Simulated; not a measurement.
# Timings for Mg14Ge7: PBE and HSE06

The system is a slab of composition Mg14Ge7. A run at the HSE06 level (21 atoms, 4×4×1 k mesh) finished in 13 min, on 4 threads of an Intel Xeon at 2.7 GHz.

Cell: 21 atoms, edges of 4.541, 6.422 and 27.623 Å, angles of 90°. Single points with fields on a grid, computed with an electronic-structure code. Settings: plane waves to 420 eV with PAW (an earlier set); no spin polarisation. Each run used 4 threads of an Intel Xeon at 2.7 GHz.

| Method | k mesh | Gap (eV) | Largest force (eV/Å) | Wall time | Notes |
| --- | --- | --- | --- | --- | --- |
| PBE | 10×8×1 | 0.23 | 0.008 | 2.5 min | also forces |
| HSE06 | 4×4×1 | 0.62 | – | 13 min |  |

No ratio is drawn from the two times, since the runs differ in settings.

The HSE06 run was launched with `dft run input.yaml --threads 4 --pin off --max-ram 12288MiB --backend cpu --events-out ev --progress --plain --runs-dir out`.

Times are wall-clock times, each measured once on a host shared with other jobs, which makes it rough. The times of the program are those of a development build of December 2026. Gaps lie between the cell's highest filled and lowest empty level on the k mesh. The results hold for the settings shown, and need not be converged.
